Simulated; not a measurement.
# How long does PBE0 take for Mg3Al?

Mg3Al has 4 atoms, and is taken here with a charge of −1 and with spin multiplicity 3, which need not be its ground state. A run at the PBE0-D4/def2-TZVPD level (148 basis functions) finished in 10 s, on 4 threads of an Arm Neoverse V1.

Neighbour distances: Mg–Al 2.78 Å, Mg–Mg 3.02 Å. Single points, run with an electronic-structure code. Settings: def2-TZVPD (148 functions); unrestricted; no search from other starts. Hardware for each run: 4 threads of an Arm Neoverse V1.

| Method | Energy (hartree) | Wall time | Notes |
| --- | --- | --- | --- |
| PBE-D4 | −842.18975 | 6.5 s | started from an earlier run |
| r²SCAN-D4 | −842.57337 | 17 s | started from an earlier run |
| PBE0-D4 | −842.25860 | 10 s |  |

No ratio to PBE-D4 is drawn for r²SCAN-D4 or PBE0-D4, because of different settings or a start from an earlier run. The highest filled level lies above zero in at least one run, where the extra charge is then held only by the finite basis.

The PBE0-D4 run was launched with `dft run in.yaml --threads 4 --pin off --events-out ev --progress --plain --max-ram 3916MiB`.

Each time is the wall time of a single run on a shared host, where other jobs can slow it. The program was a development build of December 2026, and later builds may differ in speed. The results hold for the settings shown, and need not be converged.
